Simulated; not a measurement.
C2H6BBe: results and run times by method

C2H6BBe has 10 atoms, and is taken here as neutral and with spin multiplicity 2. A run at the r²SCAN-D4/def2-SVP level (81 basis functions) needed 4.5 s, on 1 thread of an Arm Neoverse V1.

Neighbour distances include: C–C 1.30 Å, B–C 1.56 Å, Be–C 1.82 Å, Be–B 2.02 Å. Single points, run with an electronic-structure code. Settings: unrestricted. Each run used 1 thread of an Arm Neoverse V1.

Method     Basis                    Energy (hartree)  Wall time  Notes
r²SCAN-D4  def2-SVP (81 functions)  −119.13874        4.5 s      no search from other starts
HF         STO-3G (26 functions)    −116.99021        0.20 s

No ratio is drawn from the two times, since the runs differ in settings. ⟨S²⟩ of the unrestricted determinant reaches 1.06, against 0.75 for a pure spin state.

The r²SCAN-D4/def2-SVP run was launched with:
    dft run input.yaml --threads 1 --pin off --max-ram 2610MiB --events-out events.jsonl --progress --plain --runs-dir runs

Each time is the wall time of a single run on a host shared with other jobs, which makes it rough. The times of the program are those of a development build of December 2026. Unless noted, its times include a search for a lower state from other starts. The results hold for the settings shown, and need not be converged.
